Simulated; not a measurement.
# What PBE0 and CCSD(T) cost for SiNHOF

SiNHOF (SMILES O=[N+]=[SiH]F) has 5 atoms, and is taken here with a charge of +1 and with spin multiplicity 3, which need not be its ground state. A run at the CCSD(T)/def2-TZVPP level (149 basis functions) needed 5.6 min, on 1 thread of an AMD EPYC (Zen 3). Every run below took under ten minutes.

Neighbour distances: Si–F 1.59 Å, Si–N 1.73 Å, N–O 1.20 Å, Si–H 1.48 Å. Single points, run with an electronic-structure code. Settings: unrestricted. Each run used 1 thread of an AMD EPYC (Zen 3).

| Method | Basis | Energy (hartree) | Correlation energy (hartree) | Wall time | Notes |
| --- | --- | --- | --- | --- | --- |
| PBE0 | def2-TZVPD (169 functions) | −519.29502 | – | 20 s | also forces |
| CCSD(T) | def2-TZVPP (149 functions) | −518.82023 | −0.78008 | 5.6 min | 8 frozen orbitals |

No ratio is drawn from the two times, since the runs differ in settings.

The CCSD(T)/def2-TZVPP run was launched with `dft run input.yaml --threads 1 --pin off --max-ram 2610MiB --events-out events.jsonl --progress --plain --runs-dir runs`.

Times are wall-clock times, each measured once on a host shared with other jobs, which makes it rough. The times of the program are those of a development build of December 2026. Unless noted, its times include a search for a lower state from other starts. Results belong to these settings; their convergence is not shown here.
